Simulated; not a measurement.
# The cost of calculations on Ca15MgO16

The system is a periodic cell of composition Ca15MgO16. A run at the HSE06 level (64 atoms, 1×1×1 k mesh) took 17 s, on one NVIDIA GB300 GPU and 8 threads of an Arm Neoverse V2.

Cell: 64 atoms, space group Cmmm, edges of 9.451 Å, angles of 90°, 13.19 Å³ per atom. Single point with forces, populations and analysis of states, computed with an electronic-structure code. Settings: plane waves to 420 eV with PAW; a 1×1×1 k mesh; no spin polarisation. HSE06 took 17 s on one NVIDIA GB300 GPU and 8 threads of an Arm Neoverse V2. Result: gap 5.36 eV, largest force 0.113 eV/Å.

Starting cell: 64 atoms, edges of 9.469 Å, angles of 90°, 13.26 Å³ per atom. Relaxation of the atoms and part of the cell, computed with an electronic-structure code. Further output: populations. Settings: plane waves to 420 eV with PAW; a 1×1×1 shifted k mesh; no spin polarisation. PBEsol took 5.4 s on one NVIDIA GB300 GPU and 8 threads of an Arm Neoverse V2. Result: relaxed volume 13.19 Å³/atom, gap 5.77 eV.

Times are wall-clock times, each measured once on a shared host, where other jobs can slow it. Other jobs may have used the GPU too. The times of the program are those of a development build of December 2026. Gaps are read on the k mesh, which can miss the band edges. The results hold for the settings shown, and need not be converged.
